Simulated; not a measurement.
# How long does B3LYP take for MgNH4O?

MgNH4O (SMILES [NH2][Mg][OH2+]) has 7 atoms, and is taken here with a charge of +1 and with spin multiplicity 1. A geometry optimisation at the B3LYP-D4/def2-TZVP level (118 basis functions) took 26 s, on 1 thread of an Arm Neoverse V2. Every run below took under a minute.

Neighbour distances at the start: Mg–O 2.01 Å, Mg–N 1.87 Å, O–H 0.98 Å, N–H 1.03 Å. Geometry optimisation, run with an electronic-structure code. Settings: def2-TZVP (118 functions). B3LYP-D4 took 26 s on 1 thread of an Arm Neoverse V2. Result: energy −332.34555 hartree.

Neighbour distances at the start: Mg–O 1.95 Å, Mg–N 1.87 Å, O–H 0.97 Å, N–H 1.02 Å. Geometry optimisation, computed with an electronic-structure code. Settings: def2-SVP (66 functions). PBE took 32 s on 1 thread of an Intel Xeon at 2.7 GHz. Result: energy −331.81165 hartree.

The B3LYP-D4/def2-TZVP run was launched with `dft run input.yaml --threads 1 --pin off --max-ram 2560MiB --backend cpu --events-out ev --progress --plain --runs-dir out`.

Times are wall-clock times, each measured once on a host shared with other jobs, which makes it rough. The times of the program are those of a development build of December 2026. Unless noted, its times include a search for a lower state from other starts. The results hold for the settings shown, and need not be converged.
